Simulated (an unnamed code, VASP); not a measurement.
# The cost of calculations on ScAlH6

The system is a crystal of composition ScAlH6. A relaxation of cell and atoms at the r²SCAN+rVV10 level (8 atoms, 6×6×6 k mesh) finished in 13 min in VASP, with 1 MPI rank on an Intel Xeon 6975P-C (Granite Rapids).

Starting cell: 8 atoms, space group R-3m, edges of 3.910 Å, angles of 98.5°, 7.20 Å³ per atom. Relaxation of cell and atoms, run with VASP 6.6.1. Settings: plane waves to 600 eV with PAW (Al, H, Sc_sv); a 6×6×6 k mesh; no spin polarisation. r²SCAN+rVV10 took 13 min with 1 MPI rank on an Intel Xeon 6975P-C (Granite Rapids). Result: relaxed volume 7.35 Å³/atom, gap 1.62 eV.

The time of r²SCAN+rVV10 includes a first step with PBE, which took 32 s.

Starting cell: 8 atoms, space group P1, edges of 3.915, 3.868 and 3.922 Å, angles of 100.4°, 98.4° and 98.9°, 7.10 Å³ per atom. Relaxation of cell and atoms, run with the unnamed code. Settings: plane waves to 420 eV with PAW; a 4×4×4 k mesh; no spin polarisation; PBEsol. Result: relaxed volume 7.06 Å³/atom, gap 1.34 eV.

Each step of the r²SCAN+rVV10 run was launched with `mpirun -np 1 vasp_std > vasp.out`.

Each time is the wall time of a single run on a host shared with other jobs, which makes it rough. Gaps are read on the k mesh, which can miss the band edges. The results hold for the settings shown, and need not be converged.
